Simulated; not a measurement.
C2P at 2 levels of theory: results, times and hardware

The system is a crystal of composition C2P. A run at the r²SCAN level (6 atoms, 12×12×12 k mesh) finished in 21 s, on 1 thread of an Intel Xeon Platinum 8488C (Sapphire Rapids). Every run below took under a minute.

Starting cell: 3 atoms, space group R-3m, edges of 5.711 Å, angles of 30.1°, 13.85 Å³ per atom. Relaxation of cell and atoms, computed with an electronic-structure code. Settings: plane waves to 420 eV with PAW; an 8×8×8 k mesh; no spin polarisation. PBE took 13 s on 1 thread of an Intel Xeon Platinum 8488C (Sapphire Rapids). Result: relaxed volume 10.83 Å³/atom, no gap.

Another cell: 6 atoms, space group R-3m, edges of 10.412 Å, angles of 15.3°, 11.44 Å³ per atom. Single point with forces and stress, computed with an electronic-structure code. Settings: plane waves to 500 eV with PAW; a 12×12×12 k mesh; no spin polarisation. r²SCAN took 21 s on 1 thread of an Intel Xeon Platinum 8488C (Sapphire Rapids). Result: gap 2.07 eV, pressure −2.0 GPa, largest force 0.409 eV/Å.

The r²SCAN run was launched with:
    dft run input.yaml --threads 1 --pin off --max-ram 2560MiB --backend cpu --events-out ev --progress --plain --runs-dir out

Times are wall-clock times, each measured once on a shared host, where other jobs can slow it. The program was a development build of December 2026, and later builds may differ in speed. Gaps are read on the k mesh, which can miss the band edges. Results belong to these settings; their convergence is not shown here.
